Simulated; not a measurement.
# Timings for C4H6FNa: HF and r²SCAN

C4H6FNa has 12 atoms, and is taken here as neutral and with spin multiplicity 1. A run at the r²SCAN-D4/def2-SVP level (115 basis functions) needed 2.3 s, on 2 threads of an Arm Neoverse V2.

Neighbour distances include: Na–F 1.94 Å, Na–C 2.21 Å, C–F 1.52 Å, C–C 1.53 to 1.54 Å. Single points, computed with an electronic-structure code. Each run used 2 threads of an Arm Neoverse V2.
- r²SCAN-D4 (def2-SVP, 115 functions; no search from other starts): 2.3 s; energy −417.67983 hartree
- HF (STO-3G, 40 functions): 0.16 s; energy −410.96231 hartree

No cost ratio is given, since the runs differ in settings.

The r²SCAN-D4/def2-SVP run was launched with `dft run input.yaml --threads 2 --pin off --max-ram 4350MiB --events-out events.jsonl --progress --plain --runs-dir runs`.

Times are wall-clock times, each measured once on a shared host, where other jobs can slow it. The times of the program are those of a development build of December 2026. Unless noted, its times include a search for a lower state from other starts. The results hold for the settings shown, and need not be converged.
